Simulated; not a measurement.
C2H5BGa: results and run times by method

C2H5BGa has 9 atoms, and is taken here with a charge of +1 and with spin multiplicity 1. A run at the r²SCAN-D4/def2-SVP level (99 basis functions) took 1.9 s, on 2 threads of an Arm Neoverse V1. Every run below took under ten seconds.

Neighbour distances: C–C 1.44 Å, B–C 1.41 Å, C–H 1.10 Å, B–H 1.17 Å. No bond of normal length joins C2H5B and Ga, which come within 2.55 Å. Single points, computed with an electronic-structure code. Each one ran with 2 threads of an Arm Neoverse V1.

Method     Basis                    Energy (hartree)  Wall time  Notes
r²SCAN-D4  def2-SVP (99 functions)  −2028.17343       1.9 s      no search from other starts
HF         STO-3G (38 functions)    −2002.63961       0.66 s

No ratio is drawn from the two times, since the runs differ in settings.

The r²SCAN-D4/def2-SVP run was launched with:
    dft run input.yaml --threads 2 --pin off --max-ram 4350MiB --events-out events.jsonl --progress --plain --runs-dir runs

Times are wall-clock times, each measured once on a host shared with other jobs, which makes it rough. The program was a development build of December 2026, and later builds may differ in speed. Unless noted, its times include a search for a lower state from other starts. The results hold for the settings shown, and need not be converged.
